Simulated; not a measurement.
Timings for CH5AlSeSn: HF and r²SCAN

CH5AlSeSn (SMILES [AlH2][CH2][Sn]#[SeH]) has 9 atoms, and is taken here as neutral and with spin multiplicity 1. A run at the r²SCAN-D4/def2-SVP level (115 basis functions) needed 2.9 s, on 2 threads of an Arm Neoverse V1. Every run below took under ten seconds.

Neighbour distances include: Sn–Se 2.55 Å, Sn–C 2.26 Å, Al–C 1.99 Å, Se–H 1.43 Å. Single points, computed with an electronic-structure code. Hardware for each run: 2 threads of an Arm Neoverse V1.

Method     Basis                     Energy (hartree)  Wall time  Notes
r²SCAN-D4  def2-SVP (115 functions)  −2899.03147       2.9 s      no search from other starts; core potential
HF         STO-3G (64 functions)     −8616.19467       0.89 s

No cost ratio is given, since the runs differ in settings.

The r²SCAN-D4/def2-SVP run was launched with:
    dft run input.yaml --threads 2 --pin off --max-ram 4350MiB --events-out events.jsonl --progress --plain --runs-dir runs

Each time is the wall time of a single run on a host shared with other jobs, which makes it rough. The times of the program are those of a development build of December 2026. Unless noted, its times include a search for a lower state from other starts. The results hold for the settings shown, and need not be converged.
